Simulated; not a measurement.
# The cost of calculations on GeSiBrCl

GeSiBrCl (SMILES Cl[Si]#[Ge][Br]) has 4 atoms, and is taken here as neutral and with spin multiplicity 1. A run at the r²SCAN-D4/def2-SVP level (100 basis functions) needed 1.7 s, on 1 thread of an Intel Xeon 6975P-C (Granite Rapids). Every run below took under ten seconds.

Neighbour distances: Ge–Br 2.40 Å, Ge–Si 2.27 Å, Si–Cl 2.03 Å. Single points, computed with an electronic-structure code. Hardware for each run: 1 thread of an Intel Xeon 6975P-C (Granite Rapids).
- r²SCAN-D4 (def2-SVP, 100 functions; no search from other starts): 1.7 s; energy −5399.98632 hartree, HOMO–LUMO gap 0.85 eV
- HF (STO-3G, 54 functions): 0.58 s; energy −5336.54659 hartree

No cost ratio is given, since the runs differ in settings.

The r²SCAN-D4/def2-SVP run was launched with `dft run input.yaml --threads 1 --pin off --max-ram 2610MiB --events-out events.jsonl --progress --plain --runs-dir runs`.

Times are wall-clock times, each measured once on a host shared with other jobs, which makes it rough. The times of the program are those of a development build of December 2026. Unless noted, its times include a search for a lower state from other starts. Results belong to these settings; their convergence is not shown here.
